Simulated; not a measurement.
The cost of calculations on CH3B2FO

CH3B2FO has 8 atoms, and is taken here as neutral and with spin multiplicity 1. A run at the CCSD(T)/def2-TZVPP level (197 basis functions) needed 85 s, on 2 threads of an Arm Neoverse V1. Every run below took under five minutes.

Neighbour distances include: B–F 1.31 Å, B–O 1.39 Å, B–C 1.57 to 1.58 Å, B–B 1.91 Å. Single points, computed with an electronic-structure code. Each run used 2 threads of an Arm Neoverse V1.

Method      Basis                       Energy (hartree)  Correlation energy (hartree)  HOMO–LUMO gap (eV)  Dipole (D)  Wall time  Notes
BLYP-D4     def2-TZVPP (197 functions)  −264.86139        –                             5.52                –           2.6 s
revPBE-D4   def2-TZVPP (197 functions)  −264.84100        –                             5.55                –           2.2 s
B97M-V      def2-TZVPP (197 functions)  −264.88381        –                             6.25                –           9.5 s
r²SCAN-D4   def2-TZVPP (197 functions)  −264.78112        –                             6.21                1.62        5.5 s      also forces
HSE06-D4    def2-TZVPP (197 functions)  −264.61155        –                             7.14                –           3.2 s
PBE0-D4     def2-TZVPP (197 functions)  −264.62491        –                             7.93                –           3.1 s
r²SCANh-D4  def2-TZVPP (197 functions)  −264.76939        –                             7.08                –           4.9 s
PBE-QIDH    def2-TZVPP (197 functions)  −264.58632        –                             –                   –           5.5 s      5 frozen orbitals
MP2         def2-QZVPP (375 functions)  −264.44020        −0.89634                      –                   –           20 s       5 frozen orbitals
RPA@PBE     def2-TZVPP (197 functions)  −264.78793        −1.30833                      –                   –           5.5 s      5 frozen orbitals
CCSD(T)     def2-TZVPP (197 functions)  −264.41456        −0.88281                      –                   –           85 s       5 frozen orbitals

On like hardware and at like settings, PBE-QIDH/def2-TZVPP took about 2.2 times as long as BLYP-D4/def2-TZVPP, RPA@PBE/def2-TZVPP about 2.2 times and CCSD(T)/def2-TZVPP about 33 times. No ratio to BLYP-D4/def2-TZVPP is drawn for r²SCAN-D4/def2-TZVPP or MP2/def2-QZVPP, since the runs differ in settings.

The CCSD(T)/def2-TZVPP run was launched with:
    dft run in.yaml --threads 2 --pin off --events-out ev --progress --plain --max-ram 4352MiB

Times are wall-clock times, each measured once on a host shared with other jobs, which makes it rough. The program was a development build of December 2026, and later builds may differ in speed. Unless noted, its times include a search for a lower state from other starts. Results belong to these settings; their convergence is not shown here.
